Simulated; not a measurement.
# How long does r²SCAN take for Ti4Al12O?

The system is a supercell of composition Ti4Al12O. A run at the r²SCAN level (17 atoms, 3×3×2 k mesh) needed 2.9 s, on 8 threads of an Intel Xeon Platinum 8488C (Sapphire Rapids). Every run below took under ten seconds.

Cell: 17 atoms, edges of 5.437, 5.437 and 8.624 Å, angles of 90°, 15.00 Å³ per atom. Single points with forces, run with an electronic-structure code. Settings: no spin polarisation. Hardware for each run: 8 threads of an Intel Xeon Platinum 8488C (Sapphire Rapids).

| Method | Basis | k mesh | Gap (eV) | Largest force (eV/Å) | Wall time |
| --- | --- | --- | --- | --- | --- |
| PBE | PAW (an earlier set), 420 eV | 6×6×4 | none | 0.288 | 6.0 s |
| PBEsol | PAW (an earlier set), 420 eV | 3×3×2 | none | 0.119 | 1.6 s |
| r²SCAN | PAW (an earlier set), 500 eV | 3×3×2 | none | 0.252 | 2.9 s |

No ratio to PBE is drawn for r²SCAN, since the runs differ in settings.

The r²SCAN run was launched with `dft run input.yaml --threads 8 --pin off --max-ram 19783MiB --backend cpu --events-out ev --progress --plain --runs-dir out`.

Times are wall-clock times, each measured once on a shared host, where other jobs can slow it. The times of the program are those of a development build of December 2026. Results belong to these settings; their convergence is not shown here.
